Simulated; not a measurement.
# How long does PBE0 take for CH2Si2?

CH2Si2 (SMILES C1[Si]#[Si]1) has 5 atoms, and is taken here as neutral and with spin multiplicity 1. A run at the PBE0/def2-TZVPD level (141 basis functions) finished in 3.3 s, on 1 thread of an Arm Neoverse V2. Every run below took under ten seconds.

Neighbour distances: Si–Si 2.31 Å, Si–C 1.95 Å, C–H 1.09 Å. Single points, run with an electronic-structure code. Each run used 1 thread of an Arm Neoverse V1.

| Method | Basis | Energy (hartree) | Wall time | Notes |
| --- | --- | --- | --- | --- |
| r²SCAN-D4 | def2-SVP (60 functions) | −617.85496 | 1.6 s | no search from other starts |
| HF | STO-3G (25 functions) | −609.60415 | 0.12 s |  |

No cost ratio is given, since the runs differ in settings.

Another geometry was used too. Neighbour distances: Si–Si 2.32 Å, Si–C 1.95 Å, C–H 1.11 Å. Single point, run with an electronic-structure code. Settings: def2-TZVPD (141 functions). PBE0 took 3.3 s on 1 thread of an Arm Neoverse V2. Result: energy −617.88979 hartree.

The PBE0/def2-TZVPD run was launched with `dft run input.yaml --threads 1 --pin off --max-ram 2610MiB --events-out events.jsonl --progress --plain --runs-dir runs`.

Times are wall-clock times, each measured once on a host shared with other jobs, which makes it rough. The times of the program are those of a development build of December 2026. Unless noted, its times include a search for a lower state from other starts. Results belong to these settings; their convergence is not shown here.
